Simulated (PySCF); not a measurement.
# C5H14O2P at 2 levels of theory: results, times and hardware

C5H14O2P (SMILES C[P+](C)(C)C.O=CO) has 22 atoms, and is taken here with a charge of +1 and with spin multiplicity 1. An NMR calculation at the PBE0/pcSseg-1 level (213 basis functions) finished in 68 s in PySCF, on 1 thread of an Arm Neoverse V1. Every run below took under five minutes.

Neighbour distances: C–P 1.80 to 1.81 Å, C–O 1.21 to 1.30 Å, O–H 0.97 Å, C–H 1.09 to 1.10 Å. No bond of normal length joins C4H12P and CH2O2, which come within 2.34 Å. NMR calculations with field gradients, run with PySCF 2.14.0 (with in-house routines). Settings: density fitting. Each run used 1 thread of an Arm Neoverse V1.

| Method | Basis | Mean C shielding (ppm) | Mean H shielding (ppm) | HOMO–LUMO gap (eV) | Wall time |
| --- | --- | --- | --- | --- | --- |
| PBE0 | pcSseg-1 (213 functions) | 143.1 | 28.88 | 8.67 | 68 s |
| mPW1PW91 | pcSseg-0 (104 functions) | 149.7 | 30.50 | 8.70 | 24 s |

No ratio is drawn from the two times, since the runs differ in settings.

Times are wall-clock times, each measured once on a host shared with other jobs, which makes it rough. Results belong to these settings; their convergence is not shown here.
